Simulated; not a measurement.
# Na3Li3: results and run times by method

Na3Li3 has 6 atoms, and is taken here as neutral and with spin multiplicity 3, which need not be its ground state. A run at the RPA@HF/def2-mTZVPP level (75 basis functions) finished in 0.90 s, on 4 threads of an Arm Neoverse V2.

Neighbour distances: Na–Li 3.15 to 3.63 Å, Li–Li 2.66 to 2.96 Å. Single points, run with an electronic-structure code. Settings: unrestricted; no search from other starts. Each run used 4 threads of an Arm Neoverse V2.
- PBE (def2-TZVP, 138 functions; started from an earlier run): 5.5 s; energy −509.01337 hartree
- r²SCAN (def2-TZVP, 138 functions; started from an earlier run): 15 s; energy −509.31316 hartree
- PBE0 (def2-TZVP, 138 functions): 8.5 s; energy −509.06579 hartree
- RPA@HF (def2-mTZVPP, 75 functions; 3 frozen orbitals): 0.90 s; energy −508.28980 hartree, correlation energy −0.40226 hartree

No ratio to PBE/def2-TZVP is drawn for r²SCAN/def2-TZVP, PBE0/def2-TZVP or RPA@HF/def2-mTZVPP, because of different settings or a start from an earlier run. ⟨S²⟩ of the unrestricted determinant reaches 2.37, against 2.00 for a pure spin state.

The RPA@HF/def2-mTZVPP run was launched with `dft run in.yaml --threads 4 --pin off --events-out ev --progress --plain --max-ram 3916MiB`.

Each time is the wall time of a single run on a shared host, where other jobs can slow it. The times of the program are those of a development build of December 2026. The results hold for the settings shown, and need not be converged.
